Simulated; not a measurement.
# Na3IrCd2O6: results and run times by method

The system is a crystal of composition Na3IrCd2O6. A run at the r²SCAN level (12 atoms, 4×4×4 k mesh) took 42 s, on 2 threads of an Intel Xeon Platinum 8581C (Emerald Rapids). Every run below took under a minute.

Cell: 12 atoms, space group C2/m, edges of 5.652, 5.652 and 5.689 Å, angles of 99.8°, 99.8° and 119.9°, 12.34 Å³ per atom. Single points with forces and stress, run with an electronic-structure code.

| Method | Basis | k mesh | Gap (eV) | Pressure (GPa) | Largest force (eV/Å) | Net moment (μB) | Wall time | Hardware | Notes |
| --- | --- | --- | --- | --- | --- | --- | --- | --- | --- |
| PBE | PAW, 420 eV | 6×6×5 | none | 4.4 | 0.221 | – | 12 s | 4 threads, Arm Neoverse V1 | no spin polarisation; also fields on a grid |
| r²SCAN | PAW, 500 eV | 4×4×4 | none | −0.1 | 0.290 | 2.00 | 42 s | 2 threads, Intel Xeon Platinum 8581C (Emerald Rapids) | spin-polarised; also populations |

No ratio is drawn from the two times, since the runs differ in hardware and settings.

The starting cell is the same as above. Relaxation of cell and atoms, run with an electronic-structure code. Settings: plane waves to 500 eV with PAW (an earlier set); a 4×4×4 k mesh; no spin polarisation. r²SCAN took 38 s on 4 threads of an Intel Xeon Platinum 8488C (Sapphire Rapids). Result: relaxed volume 12.31 Å³/atom, no gap.

The r²SCAN (single point) run was launched with `dft run input.yaml --threads 2 --pin off --max-ram 5120MiB --backend cpu --events-out ev --progress --plain --runs-dir out`.

Each time is the wall time of a single run on a shared host, where other jobs can slow it. The program was a development build of December 2026, and later builds may differ in speed. Some runs may not have reached the lowest state. The results hold for the settings shown, and need not be converged.
